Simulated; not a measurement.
# SnSiNH4Br at 2 levels of theory: results, times and hardware

SnSiNH4Br (SMILES N[SiH]=[SnH][Br]) has 8 atoms, and is taken here as neutral and with spin multiplicity 1. A run at the r²SCAN-D4/def2-SVP level (110 basis functions) finished in 2.3 s, on 2 threads of an Arm Neoverse V1.

Neighbour distances include: Sn–Br 2.56 Å, Sn–Si 2.87 Å, Si–N 1.70 Å, Sn–H 2.02 Å. Single points, computed with an electronic-structure code. Each one ran with 2 threads of an Arm Neoverse V1.

| Method | Basis | Energy (hartree) | Wall time | Notes |
| --- | --- | --- | --- | --- |
| r²SCAN-D4 | def2-SVP (110 functions) | −3134.66478 | 2.3 s | no search from other starts; core potential |
| HF | STO-3G (63 functions) | −8849.54789 | 1.3 s |  |

No ratio is drawn from the two times, since the runs differ in settings.

The r²SCAN-D4/def2-SVP run was launched with `dft run input.yaml --threads 2 --pin off --max-ram 4350MiB --events-out events.jsonl --progress --plain --runs-dir runs`.

Each time is the wall time of a single run on a host shared with other jobs, which makes it rough. The times of the program are those of a development build of December 2026. Unless noted, its times include a search for a lower state from other starts. The results hold for the settings shown, and need not be converged.
